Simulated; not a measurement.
Ta2H2O6 at 3 levels of theory: results, times and hardware

Ta2H2O6 has 10 atoms, and is taken here with a charge of −1 and with spin multiplicity 2. A run at the HSE06-D4/def2-TZVPD level (344 basis functions) finished in 23 s, on 4 threads of an Arm Neoverse V1, building on an earlier run. Every run below took under a minute.

Neighbour distances include: Ta–Ta 3.05 Å, Ta–O 1.74 to 2.31 Å, O–O 1.47 Å, Ta–H 1.80 Å. Single points, run with an electronic-structure code. Settings: def2-TZVPD (344 functions); unrestricted; no search from other starts; core potential. Each one ran with 4 threads of an Arm Neoverse V1.

Method    Energy (hartree)  Wall time  Notes
PBE-D4    −566.77990        16 s       started from an earlier run
HSE06-D4  −566.61070        23 s       started from an earlier run
PBE0-D4   −566.63174        44 s

No ratio to PBE-D4 is drawn for HSE06-D4 or PBE0-D4, because of different settings or a start from an earlier run. The highest filled level lies above zero in at least one run, where the extra charge is then held only by the finite basis.

The HSE06-D4 run was launched with:
    dft run in.yaml --threads 4 --pin off --events-out ev --progress --plain --max-ram 4787MiB

Times are wall-clock times, each measured once on a shared host, where other jobs can slow it. The times of the program are those of a development build of December 2026. The results hold for the settings shown, and need not be converged.
